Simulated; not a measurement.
# How long does CCSD(T) take for C2H4I?

C2H4I has 7 atoms, and is taken here with a charge of +1 and with spin multiplicity 1. A run at the CCSD(T)/def2-TZVPP level (168 basis functions) finished in 57 s, on 2 threads of an Arm Neoverse V2.

Neighbour distances: C–I 2.11 Å, C–C 1.31 Å, I–H 1.63 Å, C–H 1.08 to 1.09 Å. Single points, run with an electronic-structure code. Settings: def2-TZVPP (168 functions); core potential. Hardware for each run: 2 threads of an Arm Neoverse V2.
- PBE-D4: 1.6 s; energy −375.88038 hartree
- r²SCAN-D4: 3.6 s; energy −376.06050 hartree
- B3LYP-D4: 2.5 s; energy −376.10160 hartree
- PBE0-D4: 2.5 s; energy −375.91119 hartree, HOMO–LUMO gap 6.72 eV
- ωB97M-V: 8.0 s; energy −375.92966 hartree
- CCSD(T) (6 frozen orbitals): 57 s; energy −375.25171 hartree, correlation energy −0.84340 hartree

On like hardware and at like settings, r²SCAN-D4 took about 2.2 times as long as PBE-D4, ωB97M-V about 4.9 times and CCSD(T) about 34 times.

The CCSD(T) run was launched with `dft run in.yaml --threads 2 --pin off --events-out ev --progress --plain --max-ram 4352MiB`.

Times are wall-clock times, each measured once on a shared host, where other jobs can slow it. The times of the program are those of a development build of December 2026. Unless noted, its times include a search for a lower state from other starts. Results belong to these settings; their convergence is not shown here.
